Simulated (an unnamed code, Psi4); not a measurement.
# The cost of calculations on BH3O3

BH3O3 has 7 atoms, and is taken here with a charge of −1 and with spin multiplicity 2.

Neighbour distances: B–O 1.37 Å, O–H 0.96 Å. Single points, computed with Psi4 1.11. Settings: unrestricted.

| Method | Basis | Energy (hartree) | Correlation energy (hartree) | Wall time | Hardware | Notes |
| --- | --- | --- | --- | --- | --- | --- |
| PBE | def2-SVPD (113 functions) | −252.02621 | – | 67 s | 1 thread, Intel Xeon Platinum 8259CL (Cascade Lake) | also forces |
| HF | def2-SVPD (113 functions) | −250.97036 | – | 3.9 s | 1 thread, Intel Xeon 6975P-C (Granite Rapids) |  |
| B3LYP | 6-31G* (66 functions) | −252.33463 | – | 14 s | 1 thread, Intel Xeon 6975P-C (Granite Rapids) | Cartesian functions; also forces |
| BHLYP | def2-SVPD (113 functions) | −252.17119 | – | 45 s | 1 thread, Intel Xeon at 2.6 GHz (Ice Lake) | also forces |
| CAM-B3LYP | def2-SVPD (113 functions) | −252.21430 | – | 59 s | 1 thread, Intel Xeon at 2.6 GHz (Ice Lake) | also forces |
| B2PLYP | def2-SVPD (113 functions) | −252.08359 | – | 69 s | 1 thread, Intel Xeon Platinum 8259CL (Cascade Lake) | 4 frozen orbitals; density fitting for correlation |
| MP2 | def2-SVPD (113 functions) | −251.65273 | −0.68237 | 8.4 s | 1 thread, Intel Xeon 6975P-C (Granite Rapids) | 4 frozen orbitals |

No ratio to PBE/def2-SVPD is drawn for the higher levels, since the runs differ in hardware or settings. The highest filled level lies above zero in at least one run, where the extra charge is then held only by the finite basis.

The geometry is the same as above. Single points, run with the unnamed code. Settings: unrestricted. Each run used 1 thread of an Arm Neoverse V2.

| Method | Basis | Energy (hartree) | Correlation energy (hartree) | Notes |
| --- | --- | --- | --- | --- |
| HF | def2-SVPD (113 functions) | −250.97036 | – |  |
| B3LYP | 6-31G* (66 functions) | −252.33463 | – |  |
| MP2 | def2-SVPD (113 functions) | −251.65273 | −0.68237 | 4 frozen orbitals |
| CCSD | def2-SVPD (113 functions) | −251.66892 | −0.69856 | 4 frozen orbitals |

No ratio to HF/def2-SVPD is drawn for B3LYP/6-31G*, MP2/def2-SVPD or CCSD/def2-SVPD, because of different settings or searches for a lower state. The highest filled level lies above zero in at least one run, where the extra charge is then held only by the finite basis. MP2/def2-SVPD gives 98 % of the correlation energy of CCSD/def2-SVPD.

Another geometry was used too. Neighbour distances: B–O 1.35 to 1.37 Å, O–H 0.96 Å. Single point, computed with Psi4 1.11. Settings: def2-SVPD (113 functions); unrestricted. r²SCAN took 64 s on 1 thread of an Intel Xeon 6975P-C (Granite Rapids). Result: energy −252.16633 hartree.

The highest filled level lies above zero in at least one run, where the extra charge is then held only by the finite basis.

The CCSD/def2-SVPD run was launched with `dft run molecule.yaml --threads 1 --pin off --max-ram 2610MiB --events-out events.jsonl --progress --plain --runs-dir runs`.

Each time is the wall time of a single run on a host shared with other jobs, which makes it rough. The unnamed code was a development build of December 2026. The results hold for the settings shown, and need not be converged.
